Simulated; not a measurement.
# What HF and r²SCAN cost for CH5GaOTe

CH5GaOTe (SMILES C1[OH+][GaH2-][Te]1) has 9 atoms, and is taken here as neutral and with spin multiplicity 1. A run at the r²SCAN-D4/def2-SVP level (111 basis functions) finished in 2.1 s, on 2 threads of an Arm Neoverse V2. Every run below took under ten seconds.

Neighbour distances include: Ga–Te 2.57 Å, C–Te 2.18 Å, Ga–O 2.14 Å, C–O 1.44 Å. Single points, computed with an electronic-structure code. Each one ran with 2 threads of an Arm Neoverse V2.

| Method | Basis | Energy (hartree) | Wall time | Notes |
| --- | --- | --- | --- | --- |
| r²SCAN-D4 | def2-SVP (111 functions) | −2308.90588 | 2.1 s | no search from other starts; core potential |
| HF | STO-3G (60 functions) | −8562.20549 | 0.56 s |  |

No cost ratio is given, since the runs differ in settings.

The r²SCAN-D4/def2-SVP run was launched with `dft run input.yaml --threads 2 --pin off --max-ram 4350MiB --events-out events.jsonl --progress --plain --runs-dir runs`.

Each time is the wall time of a single run on a shared host, where other jobs can slow it. The program was a development build of December 2026, and later builds may differ in speed. Unless noted, its times include a search for a lower state from other starts. Results belong to these settings; their convergence is not shown here.
